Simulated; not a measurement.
# How long does CCSD(T) take for C5H10Cl2?

C5H10Cl2 (SMILES CC(Cl)CCCCl) has 17 atoms, and is taken here as neutral and with spin multiplicity 1. A run at the CCSD(T)/def2-SVP level (156 basis functions) finished in 53 s, on 4 threads of an Arm Neoverse V1.

Neighbour distances: C–Cl 1.82 to 1.84 Å, C–C 1.52 to 1.53 Å, C–H 1.10 Å. Single points, computed with an electronic-structure code. Each one ran with 4 threads of an Arm Neoverse V1.

| Method | Basis | Energy (hartree) | Correlation energy (hartree) | Wall time | Notes |
| --- | --- | --- | --- | --- | --- |
| MP2 | def2-TZVPP (379 functions) | −1115.52359 | −1.25498 | 17 s | 15 frozen orbitals |
| CCSD(T) | def2-SVP (156 functions) | −1114.84397 | −1.10323 | 53 s | 15 frozen orbitals |

No ratio is drawn from the two times, since the runs differ in settings.

Another geometry was used too. Neighbour distances: C–Cl 1.79 to 1.80 Å, C–C 1.52 to 1.53 Å, C–H 1.09 Å. Single point, computed with an electronic-structure code. Settings: def2-SVP (156 functions); no search from other starts. r²SCAN-D4 took 2.6 s on 4 threads of an Arm Neoverse V1. Result: energy −1116.35440 hartree.

The CCSD(T)/def2-SVP run was launched with `dft run input.yaml --threads 4 --pin off --max-ram 7830MiB --events-out events.jsonl --progress --plain --runs-dir runs`.

Times are wall-clock times, each measured once on a shared host, where other jobs can slow it. The program was a development build of December 2026, and later builds may differ in speed. Unless noted, its times include a search for a lower state from other starts. The results hold for the settings shown, and need not be converged.
